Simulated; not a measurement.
NaScCl4: results and run times by method

The system is a crystal of composition NaScCl4. A relaxation of cell and atoms at the r²SCAN+rVV10 level (6 atoms, 4×4×4 k mesh) took 2.1 min, on 2 threads of an AMD EPYC 7R13 (Zen 3). Every run below took under five minutes.

Starting cell: 6 atoms, space group I-4, edges of 6.424 Å, angles of 110.5°, 110.5° and 107.4°, 33.99 Å³ per atom. Relaxation of cell and atoms, computed with an electronic-structure code. Settings: plane waves to 500 eV with PAW; a 4×4×4 k mesh; no spin polarisation. r²SCAN+rVV10 took 2.1 min on 2 threads of an AMD EPYC 7R13 (Zen 3). Result: relaxed volume 30.38 Å³/atom, gap 4.82 eV.

Starting cell: 6 atoms, space group I-4, edges of 6.125 Å, angles of 123.8°, 123.8° and 83.5°, 25.33 Å³ per atom. Relaxation of cell and atoms, run with an electronic-structure code. Settings: plane waves to 420 eV with PAW; a 6×6×6 k mesh; no spin polarisation. PBEsol took 99 s on 2 threads of an AMD EPYC 7R13 (Zen 3). Result: relaxed volume 33.99 Å³/atom, gap 4.57 eV.

The r²SCAN+rVV10 run was launched with:
    dft run input.yaml --threads 2 --pin off --max-ram 20275MiB --backend cpu --events-out ev --progress --plain --runs-dir out

Each time is the wall time of a single run on a shared host, where other jobs can slow it. The times of the program are those of a development build of December 2026. Gaps are read on the k mesh, which can miss the band edges. Results belong to these settings; their convergence is not shown here.
